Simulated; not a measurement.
# Timings for C4H2ClN3: HF and r²SCAN

C4H2ClN3 (SMILES N#Cn1nccc1Cl) has 10 atoms, and is taken here as neutral and with spin multiplicity 1. A run at the r²SCAN-D4/def2-SVP level (126 basis functions) finished in 3.9 s, on 2 threads of an Arm Neoverse V1.

Neighbour distances include: C–Cl 1.70 Å, N–N 1.35 Å, C–N 1.14 to 1.38 Å, C–C 1.37 to 1.41 Å. Single points, computed with an electronic-structure code. Each one ran with 2 threads of an Arm Neoverse V1.

| Method | Basis | Energy (hartree) | HOMO–LUMO gap (eV) | Wall time | Notes |
| --- | --- | --- | --- | --- | --- |
| r²SCAN-D4 | def2-SVP (126 functions) | −777.42844 | 4.92 | 3.9 s | no search from other starts |
| HF | STO-3G (46 functions) | −766.49290 | – | 0.30 s |  |

No cost ratio is given, since the runs differ in settings.

The r²SCAN-D4/def2-SVP run was launched with `dft run input.yaml --threads 2 --pin off --max-ram 5220MiB --events-out events.jsonl --progress --plain --runs-dir runs`.

Each time is the wall time of a single run on a shared host, where other jobs can slow it. The program was a development build of December 2026, and later builds may differ in speed. Unless noted, its times include a search for a lower state from other starts. Results belong to these settings; their convergence is not shown here.
